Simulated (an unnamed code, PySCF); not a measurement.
# How long does PBE0 take for Si3H5?

Si3H5 (SMILES [SiH2]=[Si+][SiH3]) has 8 atoms, and is taken here with a charge of +1 and with spin multiplicity 1. A run at the PBE0-D3(BJ)/def2-TZVP level (141 basis functions) finished in 2.7 s in PySCF, on 1 thread of an Arm Neoverse V1.

Neighbour distances: Si–Si 2.27 to 2.40 Å, Si–H 1.48 to 1.50 Å. Single points, run with PySCF 2.14.0 (with in-house routines). Settings: def2-TZVP (141 functions); density fitting. Each run used 1 thread of an Arm Neoverse V1.
- BP86-D3(BJ): 6.8 s; energy −871.23915 hartree, HOMO–LUMO gap 1.58 eV
- OPBE: 6.9 s; energy −871.02097 hartree, HOMO–LUMO gap 1.64 eV
- CAM-B3LYP-D3(BJ): 3.3 s; energy −871.14791 hartree, HOMO–LUMO gap 5.58 eV
- PBE0-D3(BJ): 2.7 s; energy −870.77163 hartree, HOMO–LUMO gap 3.29 eV

At the same numerical settings on the same kind of machine, CAM-B3LYP-D3(BJ) took about 0.49 times as long as BP86-D3(BJ). A ratio under one can come from fewer iterations or a quieter host. No ratio to BP86-D3(BJ) is drawn for PBE0-D3(BJ), because of a very short run.

Another geometry was used too. Neighbour distances: Si–Si 2.28 to 2.40 Å, Si–H 1.46 to 1.48 Å. Single point, run with the unnamed code. Settings: def2-SVP (79 functions); no search from other starts. r²SCAN-D4 result: energy −870.73264 hartree, HOMO–LUMO gap 1.34 eV.

The r²SCAN-D4/def2-SVP run was launched with `dft run input.yaml --threads 1 --pin off --max-ram 2610MiB --events-out events.jsonl --progress --plain --runs-dir runs`.

Each time is the wall time of a single run on a shared host, where other jobs can slow it. The unnamed code was a development build of December 2026. The results hold for the settings shown, and need not be converged.
